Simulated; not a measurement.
The cost of calculations on C2H5BrClGa

C2H5BrClGa (SMILES [CH2-][CH+][Cl+][GaH2-][Br]) has 10 atoms, and is taken here as neutral and with spin multiplicity 1. A run at the r²SCAN-D4/def2-SVP level (135 basis functions) needed 13 s, on 2 threads of an AMD EPYC (Zen 3).

Neighbour distances include: Ga–Br 2.28 Å, Ga–Cl 2.41 Å, C–Cl 1.73 Å, C–C 1.32 Å. Single points, run with an electronic-structure code. Each one ran with 2 threads of an AMD EPYC (Zen 3).

Method     Basis                     Energy (hartree)  Wall time  Notes
r²SCAN-D4  def2-SVP (135 functions)  −5037.58657       13 s       no search from other starts
HF         STO-3G (60 functions)     −4977.83434       3.6 s

No cost ratio is given, since the runs differ in settings.

The r²SCAN-D4/def2-SVP run was launched with:
    dft run input.yaml --threads 2 --pin off --max-ram 4350MiB --events-out events.jsonl --progress --plain --runs-dir runs

Each time is the wall time of a single run on a host shared with other jobs, which makes it rough. The program was a development build of December 2026, and later builds may differ in speed. Unless noted, its times include a search for a lower state from other starts. Results belong to these settings; their convergence is not shown here.
